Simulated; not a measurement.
Timings for GaP2H2O: r²SCAN, CCSD(T) and more

GaP2H2O (SMILES [PH]P[O][Ga]) has 6 atoms, and is taken here as neutral and with spin multiplicity 2. A run at the CCSD(T)/def2-SVP level (92 basis functions) took 16 s, on 2 threads of an Intel Xeon Platinum 8259CL (Cascade Lake).

Neighbour distances: Ga–O 1.84 Å, P–P 2.19 Å, P–O 1.65 Å, P–H 1.45 to 1.46 Å. Single points, run with an electronic-structure code. Settings: unrestricted. Hardware for each run: 2 threads of an Intel Xeon Platinum 8259CL (Cascade Lake).

Method   Basis                       Energy (hartree)  Correlation energy (hartree)  Dipole (D)  Wall time  Notes
PBE0     def2-TZVPD (198 functions)  −2683.46903       –                             2.00        13 s       also forces
MP2      def2-TZVPP (191 functions)  −2681.55124       −0.70884                      –           13 s       20 frozen orbitals
CCSD(T)  def2-SVP (92 functions)     −2680.89076       −0.63659                      –           16 s       20 frozen orbitals

No ratio to PBE0/def2-TZVPD is drawn for MP2/def2-TZVPP or CCSD(T)/def2-SVP, since the runs differ in settings.

Another geometry was used too. Neighbour distances: Ga–O 1.79 Å, P–P 2.14 Å, P–O 1.65 Å, P–H 1.41 Å. Single point, run with an electronic-structure code. Settings: def2-SVP (92 functions); unrestricted; no search from other starts. r²SCAN-D4 took 4.8 s on 2 threads of an Intel Xeon Platinum 8259CL (Cascade Lake). Result: energy −2683.38139 hartree.

The CCSD(T)/def2-SVP run was launched with:
    dft run input.yaml --threads 2 --pin off --max-ram 4350MiB --events-out events.jsonl --progress --plain --runs-dir runs

Times are wall-clock times, each measured once on a shared host, where other jobs can slow it. The times of the program are those of a development build of December 2026. Unless noted, its times include a search for a lower state from other starts. Results belong to these settings; their convergence is not shown here.
